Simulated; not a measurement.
# Timings for C3H9AuF3P: PBE, PBE0 and more

C3H9AuF3P has 17 atoms, and is taken here with a charge of −1 and with spin multiplicity 2. A run at the PBE0-D4/def2-SVP level (179 basis functions) finished in 23 s, on 4 threads of an Arm Neoverse N1. Every run below took under a minute.

Neighbour distances: Au–P 2.33 Å, Au–C 2.07 to 2.16 Å, P–F 1.60 Å, C–H 1.10 to 1.11 Å. Single points, run with an electronic-structure code. Settings: def2-SVP (179 functions); unrestricted; no search from other starts; core potential. Each run used 4 threads of an Arm Neoverse N1.
- PBE-D4 (started from an earlier run): 10 s; energy −895.39979 hartree
- r²SCAN-D4 (started from an earlier run): 23 s; energy −895.79383 hartree
- PBE0-D4: 23 s; energy −895.39242 hartree

No ratio to PBE-D4 is drawn for r²SCAN-D4 or PBE0-D4, because of different settings or a start from an earlier run. The highest filled level lies above zero in at least one run, where the extra charge is then held only by the finite basis.

The PBE0-D4 run was launched with `dft run in.yaml --threads 4 --pin off --events-out ev --progress --plain --max-ram 4787MiB`.

Each time is the wall time of a single run on a host shared with other jobs, which makes it rough. The times of the program are those of a development build of December 2026. The results hold for the settings shown, and need not be converged.
